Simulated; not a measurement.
How long does MP2 take for Ti4O4?

Ti4O4 has 8 atoms, and is taken here as neutral and with spin multiplicity 1. A run at the MP2/def2-TZVP level (304 basis functions) finished in 1.9 min, on 4 threads of an Arm Neoverse V2, building on an earlier run. Every run below took under five minutes.

Neighbour distances: Ti–Ti 2.60 to 2.61 Å, Ti–O 1.81 to 1.96 Å. Single points, run with an electronic-structure code. Settings: no search from other starts. Hardware for each run: 4 threads of an Arm Neoverse V2.

Method     Basis                      Energy (hartree)  Correlation energy (hartree)  HOMO–LUMO gap (eV)  Dipole (D)  Wall time  Notes
PBE-D4     def2-TZVP (304 functions)  −3698.14597       –                             1.25                –           8.5 s      started from an earlier run
revPBE-D4  def2-TZVP (304 functions)  −3698.83250       –                             1.27                –           9.0 s      started from an earlier run
r²SCAN-D4  def2-TZVP (304 functions)  −3699.02106       –                             1.43                –           20 s       started from an earlier run
HF         6-31G (144 functions)      −3692.88210       –                             7.21                –           7.0 s
B3LYP-D4   6-31G (144 functions)      −3698.83735       –                             2.19                –           9.0 s
HSE06-D4   def2-TZVP (304 functions)  −3698.04507       –                             1.85                –           17 s       started from an earlier run
PBE0-D4    def2-TZVP (304 functions)  −3698.08799       –                             2.56                3.74        26 s       started from an earlier run; also forces
MP2        def2-TZVP (304 functions)  −3695.77107       −2.41467                      –                   –           1.9 min    24 frozen orbitals; started from an earlier run

On like hardware and at like settings, B3LYP-D4/6-31G took about 1.3 times as long as HF/6-31G. No ratio to HF/6-31G is drawn for HSE06-D4/def2-TZVP, PBE0-D4/def2-TZVP or MP2/def2-TZVP, since the runs differ in settings.

The MP2/def2-TZVP run was launched with:
    dft run in.yaml --threads 4 --pin off --events-out ev --progress --plain --max-ram 6963MiB

Each time is the wall time of a single run on a host shared with other jobs, which makes it rough. The program was a development build of December 2026, and later builds may differ in speed. The results hold for the settings shown, and need not be converged.
